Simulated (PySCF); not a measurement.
# Timings for C3H5PSSi: CAM-B3LYP and PBE0

C3H5PSSi (SMILES [SiH3]c1pccs1) has 11 atoms, and is taken here as neutral and with spin multiplicity 1. A TDDFT calculation at the PBE0/def2-SVPD level (175 basis functions) took 19 s in PySCF, on 1 thread of an Arm Neoverse V1. Every run below took under a minute.

Neighbour distances include: C–S 1.71 to 1.73 Å, C–P 1.72 to 1.77 Å, Si–C 1.88 Å, C–C 1.35 Å. TDDFT calculations with polarisability, run with PySCF 2.14.0 (with in-house routines). Settings: density fitting. Each run used 1 thread of an Arm Neoverse V1.
- CAM-B3LYP (def2-SVP, 121 functions; 3 singlets): 10 s; lowest singlet excitation 5.03 eV, HOMO–LUMO gap 7.72 eV
- PBE0 (def2-SVPD, 175 functions; 6 singlets and 2 triplets): 19 s; lowest singlet excitation 4.86 eV, HOMO–LUMO gap 5.41 eV

No ratio is drawn from the two times, since the runs differ in settings.

Times are wall-clock times, each measured once on a shared host, where other jobs can slow it. Results belong to these settings; their convergence is not shown here.
